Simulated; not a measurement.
# Timings for C2H8BGaGe: LDA, CCSD(T) and more

C2H8BGaGe (SMILES BC=[C]([GaH2])[GeH3]) has 13 atoms, and is taken here as neutral and with spin multiplicity 1. A run at the CCSD(T)/def2-SVP level (146 basis functions) finished in 9.0 s, on 4 threads of an Intel Xeon 6975P-C (Granite Rapids). Every run below took under ten seconds.

Neighbour distances include: Ge–C 1.96 Å, Ga–C 1.98 Å, C–C 1.35 Å, B–C 1.54 Å. Single points, run with an electronic-structure code. Each one ran with 4 threads of an Intel Xeon 6975P-C (Granite Rapids).

| Method | Basis | Energy (hartree) | Correlation energy (hartree) | HOMO–LUMO gap (eV) | Dipole (D) | Wall time | Notes |
| --- | --- | --- | --- | --- | --- | --- | --- |
| LDA | def2-TZVPP (301 functions) | −4100.42510 | – | 2.32 | – | 1.4 s |  |
| BLYP-D4 | def2-TZVPP (301 functions) | −4107.77197 | – | 2.49 | – | 2.2 s |  |
| B97M-V | def2-TZVPP (301 functions) | −4106.95113 | – | 2.88 | – | 7.0 s |  |
| r²SCAN-D4 | def2-TZVPP (301 functions) | −4107.59818 | – | 2.84 | 0.54 | 4.0 s | also forces |
| HSE06-D4 | def2-TZVPP (301 functions) | −4107.03039 | – | 3.70 | – | 4.0 s |  |
| LC-ωPBE | def2-TZVPP (301 functions) | −4107.08313 | – | 9.22 | – | 3.2 s |  |
| PBE0-D4 | def2-TZVPP (301 functions) | −4107.03845 | – | 4.47 | – | 3.3 s |  |
| PBE-QIDH | def2-TZVPP (301 functions) | −4106.34980 | – | – | – | 7.0 s | 21 frozen orbitals |
| MP2 | def2-TZVPP (301 functions) | −4104.57414 | −0.91539 | – | – | 5.5 s | 21 frozen orbitals |
| RPA@PBE | def2-TZVPP (301 functions) | −4105.09950 | −1.52961 | – | – | 6.0 s | 21 frozen orbitals |
| CCSD(T) | def2-SVP (146 functions) | −4103.90018 | −0.86671 | – | – | 9.0 s | 21 frozen orbitals |

With matching settings and hardware, PBE-QIDH/def2-TZVPP took about 5.2 times as long as LDA/def2-TZVPP, MP2/def2-TZVPP about 4.1 times and RPA@PBE/def2-TZVPP about 4.5 times. No ratio to LDA/def2-TZVPP is drawn for r²SCAN-D4/def2-TZVPP or CCSD(T)/def2-SVP, since the runs differ in settings.

The CCSD(T)/def2-SVP run was launched with `dft run in.yaml --threads 4 --pin off --events-out ev --progress --plain --max-ram 10444MiB`.

Times are wall-clock times, each measured once on a shared host, where other jobs can slow it. The program was a development build of December 2026, and later builds may differ in speed. Unless noted, its times include a search for a lower state from other starts. Results belong to these settings; their convergence is not shown here.
